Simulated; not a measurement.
# The cost of calculations on CH3GaSb

CH3GaSb (SMILES [CH2]=[Sb][GaH+]) has 6 atoms, and is taken here with a charge of +1 and with spin multiplicity 1. A run at the CCSD(T)/def2-TZVP level (147 basis functions) finished in 29 s, on 1 thread of an Intel Xeon 6975P-C (Granite Rapids). Every run below took under a minute.

Neighbour distances: Ga–Sb 2.52 Å, C–Sb 2.04 Å, Ga–H 1.55 Å, C–H 1.10 to 1.11 Å. Single points, run with an electronic-structure code. Settings: core potential. Each one ran with 1 thread of an Intel Xeon 6975P-C (Granite Rapids).
- PBE0 (def2-TZVPD, 174 functions; also forces): 7.2 s; energy −2204.42793 hartree, HOMO–LUMO gap 4.66 eV
- CCSD(T) (def2-TZVP, 147 functions; 14 frozen orbitals): 29 s; energy −2202.58473 hartree, correlation energy −0.74293 hartree

No ratio is drawn from the two times, since the runs differ in settings.

Another geometry was used too. Neighbour distances: Ga–Sb 2.83 Å, C–Sb 1.98 Å, Ga–H 1.71 Å, C–H 1.08 Å. Single point, computed with an electronic-structure code. Settings: def2-SVP (87 functions); no search from other starts; core potential. r²SCAN-D4 took 1.9 s on 1 thread of an Intel Xeon 6975P-C (Granite Rapids). Result: energy −2204.47272 hartree, HOMO–LUMO gap 2.90 eV.

The CCSD(T)/def2-TZVP run was launched with `dft run input.yaml --threads 1 --pin off --max-ram 2610MiB --events-out events.jsonl --progress --plain --runs-dir runs`.

Times are wall-clock times, each measured once on a shared host, where other jobs can slow it. The times of the program are those of a development build of December 2026. Unless noted, its times include a search for a lower state from other starts. The results hold for the settings shown, and need not be converged.
